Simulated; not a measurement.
Timings for C4H8AlFO: r²SCAN, CCSD(T) and more

C4H8AlFO (SMILES [F][AlH2-][O+]1C=CCC1) has 15 atoms, and is taken here as neutral and with spin multiplicity 1. A run at the CCSD(T)/def2-SVP level (142 basis functions) finished in 28 s, on 4 threads of an Arm Neoverse V1.

Neighbour distances include: Al–F 1.70 Å, Al–O 2.00 Å, C–O 1.40 to 1.47 Å, C–C 1.33 to 1.54 Å. Single points, computed with an electronic-structure code. Each one ran with 4 threads of an Arm Neoverse V1.

Method   Basis                       Energy (hartree)  Correlation energy (hartree)  Wall time  Notes
MP2      def2-TZVPP (340 functions)  −573.77973        −1.22969                      9.3 s      11 frozen orbitals
CCSD(T)  def2-SVP (142 functions)    −573.14800        −1.06954                      28 s       11 frozen orbitals

No cost ratio is given, since the runs differ in settings.

Another geometry was used too. Neighbour distances include: Al–F 1.66 Å, Al–O 1.89 Å, C–O 1.37 to 1.44 Å, C–C 1.32 to 1.54 Å. Single point, computed with an electronic-structure code. Settings: def2-SVP (142 functions); no search from other starts. r²SCAN-D4 took 2.0 s on 4 threads of an Arm Neoverse V1. Result: energy −574.25149 hartree.

The CCSD(T)/def2-SVP run was launched with:
    dft run input.yaml --threads 4 --pin off --max-ram 7830MiB --events-out events.jsonl --progress --plain --runs-dir runs

Times are wall-clock times, each measured once on a shared host, where other jobs can slow it. The program was a development build of December 2026, and later builds may differ in speed. Unless noted, its times include a search for a lower state from other starts. Results belong to these settings; their convergence is not shown here.
